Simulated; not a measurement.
# LiMnO2 at 2 levels of theory: results, times and hardware

The system is a crystal of composition LiMnO2. A run at the r²SCAN+U level (8 atoms, 7×5×4 k mesh) finished in 52 s, on 1 thread of an Intel Xeon Platinum 8488C (Sapphire Rapids).

Starting cell: 4 atoms, space group C2/m, edges of 3.062, 3.062 and 5.358 Å, angles of 113.1°, 113.1° and 54.6°, 9.18 Å³ per atom. Relaxation of cell and atoms, run with an electronic-structure code. Settings: plane waves to 420 eV with PAW; a 12×12×6 k mesh; no spin polarisation. PBE+U (U = 3.9 eV on Mn) took 1.7 min on 1 thread of an AMD EPYC 9R45 (Zen 5). Result: relaxed volume 8.61 Å³/atom, gap 1.44 eV.

Another cell: 8 atoms, space group C2/m, edges of 2.845, 5.259 and 6.403 Å, angles of 46.8°, 78.1° and 72°, 8.31 Å³ per atom. Single point with forces and stress, computed with an electronic-structure code. Settings: plane waves to 500 eV with PAW; a 7×5×4 k mesh; spin-polarised. r²SCAN+U (U = 1.16 eV on Mn) took 52 s on 1 thread of an Intel Xeon Platinum 8488C (Sapphire Rapids). Result: gap 1.49 eV, pressure 36.4 GPa, largest force 3.567 eV/Å.

The forces show that the atoms are well away from equilibrium.

The r²SCAN+U run was launched with `dft run input.yaml --threads 1 --pin off --max-ram 2560MiB --backend cpu --events-out ev --progress --plain --runs-dir out`.

Each time is the wall time of a single run on a host shared with other jobs, which makes it rough. The program was a development build of December 2026, and later builds may differ in speed. With spin, its times can include a search for a lower state. Gaps are read on the k mesh, which can miss the band edges. Results belong to these settings; their convergence is not shown here.
